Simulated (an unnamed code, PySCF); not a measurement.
# C6H9FSi: results and run times by method

C6H9FSi (SMILES CC1=CC=C(CF)[SiH2]1) has 17 atoms, and is taken here as neutral and with spin multiplicity 1.

Neighbour distances include: Si–C 1.89 Å, C–F 1.38 Å, C–C 1.34 to 1.49 Å, Si–H 1.46 Å. Single points, run with the unnamed code. Each run used 4 threads of an Arm Neoverse V2.

| Method | Basis | Energy (hartree) | Wall time | Notes |
| --- | --- | --- | --- | --- |
| r²SCAN-D4 | def2-SVP (161 functions) | −622.79740 | 1.9 s | no search from other starts |
| HF | STO-3G (53 functions) | −613.27413 | 0.20 s |  |

No cost ratio is given, since the runs differ in settings.

Neighbour distances include: Si–C 1.89 Å, C–F 1.38 Å, C–C 1.34 to 1.49 Å, Si–H 1.46 Å. NMR calculation, run with PySCF 2.14.0 (with in-house routines). Settings: pcSseg-1 (188 functions); density fitting; continuum solvent, chloroform; CAM-B3LYP. Result: mean C shielding 65.9 ppm, mean H shielding 27.25 ppm, HOMO–LUMO gap 7.33 eV.

The r²SCAN-D4/def2-SVP run was launched with `dft run input.yaml --threads 4 --pin off --max-ram 7830MiB --events-out events.jsonl --progress --plain --runs-dir runs`.

Each time is the wall time of a single run on a shared host, where other jobs can slow it. The times of the unnamed code are those of a development build of December 2026. Unless noted, its times include a search for a lower state from other starts. Results belong to these settings; their convergence is not shown here.
